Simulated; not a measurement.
# How long does HSE06 take for MoAl31As32?

The system is a supercell of composition MoAl31As32 with a charge of +1 per cell. A run at the HSE06 level (64 atoms, 1×1×1 shifted k mesh) finished in 53 s, on one NVIDIA GB300 GPU and 8 threads of an Arm Neoverse V2. Every run below took under a minute.

Cell: 64 atoms, edges of 11.348 Å, angles of 90°, 22.83 Å³ per atom. Single point with forces, populations and analysis of states, computed with an electronic-structure code. Settings: plane waves to 420 eV with PAW; a 1×1×1 shifted k mesh; no spin polarisation; symmetry off. HSE06 took 53 s on one NVIDIA GB300 GPU and 8 threads of an Arm Neoverse V2. Result: gap 1.08 eV, largest force 0.318 eV/Å.

Starting cell: 64 atoms, edges of 11.348 Å, angles of 90°, 22.83 Å³ per atom. Its atoms' positions may differ from those above. Relaxation of the atoms, computed with an electronic-structure code. Further output: populations. Settings: plane waves to 420 eV with PAW; a 1×1×1 shifted k mesh; no spin polarisation; symmetry off. PBEsol took 7.8 s on one NVIDIA GB300 GPU and 8 threads of an Arm Neoverse V2. Result: no gap.

The HSE06 run was launched with `dft run in.yaml --threads 8 --pin off --max-ram 118750MiB --runs-dir r --events-out ev --progress --plain --backend cuda --devices 0,`.

Times are wall-clock times, each measured once on a host shared with other jobs, which makes it rough. Other jobs may have used the GPU too. The program was a development build of December 2026, and later builds may differ in speed. Gaps lie between the cell's highest filled and lowest empty level on the k mesh. The 1×1×1 mesh is coarse, and a denser one would cost more. The results hold for the settings shown, and need not be converged.
